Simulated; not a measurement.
# The cost of calculations on Hf7H2O16

The system is a supercell of composition Hf7H2O16 with a charge of −2 per cell. A run at the HSE06 level (25 atoms, 1×1×1 shifted k mesh) finished in 23 s, on one NVIDIA H100 GPU and 2 threads of an AMD EPYC 7R13 (Zen 3), building on an earlier run.

Cell: 25 atoms, edges of 7.471, 6.784 and 7.336 Å, angles of 63.8°, 65.7° and 61.7°, 11.36 Å³ per atom. Single points with forces, computed with an electronic-structure code. Settings: a 1×1×1 shifted k mesh; no spin polarisation. Each one ran with one NVIDIA H100 GPU and 2 threads of an AMD EPYC 7R13 (Zen 3).

| Method | Basis | Gap (eV) | Largest force (eV/Å) | Wall time | Notes |
| --- | --- | --- | --- | --- | --- |
| PBE | PAW (an earlier set), 550 eV | 4.51 | 0.028 | 7.8 s |  |
| r²SCAN | PAW (an earlier set), 500 eV | 4.98 | 0.416 | 8.8 s |  |
| HSE06 | PAW (an earlier set), 420 eV | 6.17 | 0.554 | 23 s | started from an earlier run; also populations and analysis of states |

No ratio to PBE is drawn for r²SCAN or HSE06, since the runs differ in settings.

Times are wall-clock times, each measured once on a shared host, where other jobs can slow it. Other jobs may have used the GPU too. The program was a development build of December 2026, and later builds may differ in speed. Gaps lie between the cell's highest filled and lowest empty level on the k mesh. The 1×1×1 mesh is coarse, and a denser one would cost more. Results belong to these settings; their convergence is not shown here.
